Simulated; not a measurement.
# Timings for TiH8O4F2: PBE, RPA@PBE and more

TiH8O4F2 has 15 atoms, and is taken here with a charge of +1 and with spin multiplicity 2. A run at the RPA@PBE/def2-TZVP level (279 basis functions) finished in 11 s, on 4 threads of an Intel Xeon 6975P-C (Granite Rapids), building on an earlier run.

Neighbour distances: Ti–F 1.80 Å, Ti–O 2.19 Å, O–H 0.97 Å. Single points, computed with an electronic-structure code. Settings: unrestricted; no search from other starts. Each run used 4 threads of an Intel Xeon 6975P-C (Granite Rapids).

| Method | Basis | Energy (hartree) | Correlation energy (hartree) | Wall time | Notes |
| --- | --- | --- | --- | --- | --- |
| LDA | def2-TZVP (279 functions) | −1349.62202 | – | 2.3 s | started from an earlier run |
| PBE-D4 | def2-TZVP (279 functions) | −1354.39853 | – | 4.4 s | started from an earlier run; also forces |
| r²SCAN-D4 | def2-TZVP (279 functions) | −1354.87733 | – | 7.5 s | started from an earlier run |
| HF | STO-3G (56 functions) | −1336.05072 | – | 0.50 s |  |
| LC-ωPBE | def2-TZVP (279 functions) | −1354.68655 | – | 11 s | started from an earlier run |
| PBE0-D4 | def2-TZVP (279 functions) | −1354.41998 | – | 10 s | started from an earlier run |
| B2PLYP | def2-TZVP (279 functions) | −1354.64679 | – | 13 s | 11 frozen orbitals; started from an earlier run |
| MP2 | def2-TZVP (279 functions) | −1353.54444 | −1.81585 | 8.0 s | 11 frozen orbitals; started from an earlier run |
| RPA@PBE | def2-TZVP (279 functions) | −1354.38617 | −2.79422 | 11 s | 11 frozen orbitals; started from an earlier run |

No ratio to PBE-D4/def2-TZVP is drawn for the higher levels, since the runs differ in settings.

The RPA@PBE/def2-TZVP run was launched with `dft run in.yaml --threads 4 --pin off --events-out ev --progress --plain --max-ram 4787MiB`.

Each time is the wall time of a single run on a shared host, where other jobs can slow it. The times of the program are those of a development build of December 2026. Results belong to these settings; their convergence is not shown here.
